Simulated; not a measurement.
# How long does r²SCAN take for C2BN?

C2BN has 4 atoms, and is taken here as neutral and with spin multiplicity 1. A run at the r²SCAN-D4/def2-SVP level (56 basis functions) needed 2.4 s, on 2 threads of an Arm Neoverse V1. Every run below took under ten seconds.

Neighbour distances: C–C 1.19 Å, B–N 1.23 Å, B–C 1.51 Å. Single points, run with an electronic-structure code. Hardware for each run: 2 threads of an Arm Neoverse V1.

| Method | Basis | Energy (hartree) | Wall time | Notes |
| --- | --- | --- | --- | --- |
| r²SCAN-D4 | def2-SVP (56 functions) | −155.26375 | 2.4 s | no search from other starts |
| HF | STO-3G (20 functions) | −152.53928 | 0.44 s |  |

No ratio is drawn from the two times, since the runs differ in settings.

The r²SCAN-D4/def2-SVP run was launched with `dft run input.yaml --threads 2 --pin off --max-ram 4350MiB --events-out events.jsonl --progress --plain --runs-dir runs`.

Each time is the wall time of a single run on a host shared with other jobs, which makes it rough. The program was a development build of December 2026, and later builds may differ in speed. Unless noted, its times include a search for a lower state from other starts. The results hold for the settings shown, and need not be converged.
